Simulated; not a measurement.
# What PBE and r²SCAN cost for GdS

The system is a periodic cell of composition GdS. A run at the r²SCAN level (4 atoms, 10×10×5 k mesh) finished in 40 s, on 2 threads of an Intel Xeon Platinum 8259CL (Cascade Lake). Every run below took under five minutes.

Cell: 4 atoms, edges of 3.960, 3.960 and 7.943 Å, angles of 60.1°, 60.1° and 60°, 22.05 Å³ per atom. Single points with forces, stress, populations and fields on a grid, run with an electronic-structure code. Settings: a 10×10×5 k mesh; spin-polarised. Each one ran with 2 threads of an Intel Xeon Platinum 8259CL (Cascade Lake).
- PBE (plane waves to 420 eV with PAW; started from an earlier run; also bands on a path, DOS and Bader charges): 1.8 min; no gap, pressure 0.0 GPa
- r²SCAN (plane waves to 500 eV with PAW): 40 s; no gap, pressure −0.9 GPa

No cost ratio is given, since the runs differ in settings.

The r²SCAN run was launched with `dft run input.yaml --threads 2 --pin off --max-ram 2662MiB --backend cpu --events-out ev --progress --plain --runs-dir out`.

Each time is the wall time of a single run on a host shared with other jobs, which makes it rough. The program was a development build of December 2026, and later builds may differ in speed. With spin, its times can include a search for a lower state. Results belong to these settings; their convergence is not shown here.
